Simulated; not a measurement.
# B2SiHF: results and run times by method

B2SiHF (SMILES F[Si]1=BB1) has 5 atoms, and is taken here as neutral and with spin multiplicity 1. A run at the CCSD(T)/def2-TZVPP level (149 basis functions) took 14 s, on 2 threads of an Arm Neoverse V1. Every run below took under a minute.

Neighbour distances: Si–F 1.59 Å, B–Si 1.78 to 1.99 Å, B–B 1.56 Å, B–H 1.18 Å. Single points, computed with an electronic-structure code. Hardware for each run: 2 threads of an Arm Neoverse V1.
- PBE0 (def2-TZVPD, 166 functions; also forces): 2.6 s; energy −439.32926 hartree, HOMO–LUMO gap 4.52 eV, dipole 0.76 D
- CCSD(T) (def2-TZVPP, 149 functions; 8 frozen orbitals): 14 s; energy −438.88699 hartree, correlation energy −0.60510 hartree

No ratio is drawn from the two times, since the runs differ in settings.

Another geometry was used too. Neighbour distances: Si–F 1.64 Å, B–Si 1.80 to 2.03 Å, B–B 1.51 Å, B–H 1.17 Å. Single point, run with an electronic-structure code. Settings: def2-SVP (65 functions); no search from other starts. r²SCAN-D4 took 0.95 s on 2 threads of an Arm Neoverse V1. Result: energy −439.22993 hartree.

The CCSD(T)/def2-TZVPP run was launched with `dft run input.yaml --threads 2 --pin off --max-ram 4350MiB --events-out events.jsonl --progress --plain --runs-dir runs`.

Times are wall-clock times, each measured once on a host shared with other jobs, which makes it rough. The program was a development build of December 2026, and later builds may differ in speed. Unless noted, its times include a search for a lower state from other starts. Results belong to these settings; their convergence is not shown here.
